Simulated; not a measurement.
# Timings for Si64C64H: r²SCAN and HSE06

The system is a supercell of composition Si64C64H with a charge of +1 per cell. A run at the HSE06 level (129 atoms, 1×1×1 shifted k mesh) finished in 50 s, on one NVIDIA H100 GPU and 4 threads of an AMD EPYC 7R13 (Zen 3).

Cell: 129 atoms, edges of 12.388 Å, angles of 60°, 10.42 Å³ per atom. Single points with forces, computed with an electronic-structure code. Settings: a 1×1×1 shifted k mesh; no spin polarisation. Hardware for each run: one NVIDIA H100 GPU and 4 threads of an AMD EPYC 7R13 (Zen 3).

| Method | Basis | Gap (eV) | Largest force (eV/Å) | Wall time |
| --- | --- | --- | --- | --- |
| r²SCAN | PAW (an earlier set), 500 eV | 2.01 | 0.336 | 16 s |
| HSE06 | PAW (an earlier set), 420 eV | 2.57 | 0.241 | 50 s |

No ratio is drawn from the two times, since the runs differ in settings.

Times are wall-clock times, each measured once on a host shared with other jobs, which makes it rough. Other jobs may have used the GPU too. The program was a development build of December 2026, and later builds may differ in speed. Gaps lie between the cell's highest filled and lowest empty level on the k mesh. The results hold for the settings shown, and need not be converged.
